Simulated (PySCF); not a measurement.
# PbH3O3 at 4 levels of theory: results, times and hardware

PbH3O3 has 7 atoms, and is taken here with a charge of −1 and with spin multiplicity 1. A run at the B3LYP level (83 basis functions) needed 4.6 s in PySCF, on 2 threads of an Arm Neoverse N1, building on an earlier run. Every run below took under ten seconds.

Neighbour distances: Pb–O 2.19 Å, O–H 0.97 Å. Single points with forces, computed with PySCF 2.14.0. Settings: Pb def2-SVP with ECP60, O def2-SVP, H def2-SVP (83 functions); density fitting; started from an earlier run. Hardware for each run: 2 threads of an Arm Neoverse N1.

| Method | Energy (hartree) | HOMO–LUMO gap (eV) | Wall time |
| --- | --- | --- | --- |
| BP86 | −420.40946 | 4.50 | 5.2 s |
| revPBE | −420.25343 | 4.48 | 4.9 s |
| TPSS | −420.21249 | 4.66 | 8.0 s |
| B3LYP | −420.31414 | 6.03 | 4.6 s |

No ratio to BP86 is drawn for TPSS or B3LYP, because of a start from an earlier run. The highest filled level lies above zero in at least one run, where the extra charge is then held only by the finite basis.

The B3LYP run was launched with `OMP_NUM_THREADS=2 python run.py`.

Each time is the wall time of a single run on a host shared with other jobs, which makes it rough. The results hold for the settings shown, and need not be converged.
